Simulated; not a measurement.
# What r²SCAN and CCSD(T) cost for CH7ClGeOSi

CH7ClGeOSi (SMILES CO[SiH2][GeH2][Cl]) has 12 atoms, and is taken here as neutral and with spin multiplicity 1. A run at the CCSD(T)/def2-SVP level (131 basis functions) took 60 s, on 2 threads of an AMD EPYC (Zen 3). Every run below took under five minutes.

Neighbour distances include: Ge–Cl 2.20 Å, Ge–Si 2.39 Å, Si–O 1.66 Å, C–O 1.42 Å. Single points, computed with an electronic-structure code. Hardware for each run: 2 threads of an AMD EPYC (Zen 3).

| Method | Basis | Energy (hartree) | Correlation energy (hartree) | Wall time | Notes |
| --- | --- | --- | --- | --- | --- |
| MP2 | def2-TZVPP (292 functions) | −2941.73583 | −0.98011 | 26 s | 21 frozen orbitals |
| CCSD(T) | def2-SVP (131 functions) | −2940.94840 | −0.86155 | 60 s | 21 frozen orbitals |

No cost ratio is given, since the runs differ in settings.

Another geometry was used too. Neighbour distances include: Ge–Cl 2.12 Å, Ge–Si 2.34 Å, Si–O 1.62 Å, C–O 1.40 Å. Single point, computed with an electronic-structure code. Settings: def2-SVP (131 functions); no search from other starts. r²SCAN-D4 took 6.0 s on 2 threads of an AMD EPYC (Zen 3). Result: energy −2943.58336 hartree, HOMO–LUMO gap 5.87 eV.

The CCSD(T)/def2-SVP run was launched with `dft run input.yaml --threads 2 --pin off --max-ram 5220MiB --events-out events.jsonl --progress --plain --runs-dir runs`.

Times are wall-clock times, each measured once on a host shared with other jobs, which makes it rough. The program was a development build of December 2026, and later builds may differ in speed. Unless noted, its times include a search for a lower state from other starts. Results belong to these settings; their convergence is not shown here.
